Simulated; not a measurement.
# Timings for ZnSi64: PBEsol and HSE06

The system is a supercell of composition ZnSi64 with a charge of +2 per cell. A run at the HSE06 level (65 atoms, 1×1×1 shifted k mesh) took 13 s, on one NVIDIA GB200 GPU and 8 threads of an Arm Neoverse V2. Every run below took under a minute.

Cell: 65 atoms, edges of 10.866 Å, angles of 90°, 19.74 Å³ per atom. Single point with forces, populations and analysis of states, run with an electronic-structure code. Settings: plane waves to 420 eV with PAW; a 1×1×1 shifted k mesh; no spin polarisation; symmetry off. HSE06 took 13 s on one NVIDIA GB200 GPU and 8 threads of an Arm Neoverse V2. Result: gap 1.48 eV, largest force 0.093 eV/Å.

Starting cell: 65 atoms, edges of 10.866 Å, angles of 90°, 19.74 Å³ per atom. Its atoms' positions may differ from those above. Relaxation of the atoms, computed with an electronic-structure code. Further output: populations. Settings: plane waves to 420 eV with PAW; a 1×1×1 shifted k mesh; no spin polarisation; symmetry off. PBEsol took 2.8 s on one NVIDIA GB200 GPU and 8 threads of an Arm Neoverse V2. Result: gap 0.49 eV.

The HSE06 run was launched with `dft run in.yaml --threads 8 --pin off --max-ram 118750MiB --runs-dir r --events-out ev --progress --plain --backend cuda --devices 0, --max-vram 170GiB`.

Times are wall-clock times, each measured once on a shared host, where other jobs can slow it. Other jobs may have used the GPU too. The program was a development build of December 2026, and later builds may differ in speed. Gaps lie between the cell's highest filled and lowest empty level on the k mesh. The results hold for the settings shown, and need not be converged.
